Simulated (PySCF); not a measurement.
# The cost of calculations on CH8AsB

CH8AsB (SMILES C[BH2-][AsH3+]) has 11 atoms, and is taken here as neutral and with spin multiplicity 1. A run at the G₀W₀@PBE0/ma-def2-TZVP level (170 basis functions) finished in 1.7 min in PySCF, on 1 thread of an Arm Neoverse V1. Every run below took under five minutes.

Neighbour distances include: B–As 2.17 Å, B–C 1.62 Å, As–H 1.49 Å, C–H 1.09 Å. Single point, computed with PySCF 2.14.0. Settings: ma-def2-TZVP (170 functions). G₀W₀@PBE0 took 1.7 min on 1 thread of an Arm Neoverse V1. Result: HOMO–LUMO gap 11.31 eV.

The GW gap is that between quasiparticle levels.

Another geometry was used too. Neighbour distances include: B–As 2.18 Å, B–C 1.62 Å, As–H 1.49 Å, C–H 1.09 Å. TDDFT calculation with polarisability and fields on a grid, run with PySCF 2.14.0 (with in-house routines). Settings: def2-SVPD (142 functions); density fitting. PBE0 (6 singlets and 2 triplets) took 27 s on 1 thread of an Intel Xeon Platinum 8259CL (Cascade Lake). Result: lowest singlet excitation 6.99 eV, HOMO–LUMO gap 8.21 eV.

The G₀W₀@PBE0/ma-def2-TZVP run was launched with `OMP_NUM_THREADS=1 python job.py`.

Times are wall-clock times, each measured once on a shared host, where other jobs can slow it. The results hold for the settings shown, and need not be converged.
